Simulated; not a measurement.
CaB8: results and run times by method

CaB8 has 9 atoms, and is taken here with a charge of −1 and with spin multiplicity 2. A run at the RPA@PBE/def2-TZVPD level (332 basis functions) finished in 29 s, on 4 threads of an Arm Neoverse V2, building on an earlier run. Every run below took under five minutes.

Neighbour distances: Ca–B 2.59 to 2.90 Å, B–B 1.53 to 2.02 Å. Single points, run with an electronic-structure code. Settings: unrestricted; no search from other starts. Each run used 4 threads of an Arm Neoverse V2.

Method     Basis                       Energy (hartree)  Correlation energy (hartree)  Wall time  Notes
LDA        def2-TZVPD (332 functions)  −872.26626        –                             7.5 s      started from an earlier run
PBE-D4     def2-TZVPD (332 functions)  −875.76805        –                             16 s       started from an earlier run; also forces
B97M-V     def2-TZVPD (332 functions)  −876.22377        –                             52 s       started from an earlier run
r²SCAN-D4  def2-TZVPD (332 functions)  −876.12611        –                             29 s       started from an earlier run
HF         STO-3G (53 functions)       −864.36760        –                             0.80 s
BHLYP-D4   def2-TZVPD (332 functions)  −876.15934        –                             58 s       started from an earlier run
PBE0-D4    def2-TZVPD (332 functions)  −875.82825        –                             35 s       started from an earlier run
MP2        def2-TZVPD (332 functions)  −874.99950        −0.98726                      59 s       13 frozen orbitals; started from an earlier run
RPA@PBE    def2-TZVPD (332 functions)  −875.56891        −1.65029                      29 s       13 frozen orbitals; started from an earlier run

No ratio to PBE-D4/def2-TZVPD is drawn for the higher levels, since the runs differ in settings. The highest filled level lies above zero in at least one run, where the extra charge is then held only by the finite basis. ⟨S²⟩ of the unrestricted determinant reaches 2.45, against 0.75 for a pure spin state.

The RPA@PBE/def2-TZVPD run was launched with:
    dft run in.yaml --threads 4 --pin off --events-out ev --progress --plain --max-ram 4787MiB

Times are wall-clock times, each measured once on a host shared with other jobs, which makes it rough. The program was a development build of December 2026, and later builds may differ in speed. The results hold for the settings shown, and need not be converged.
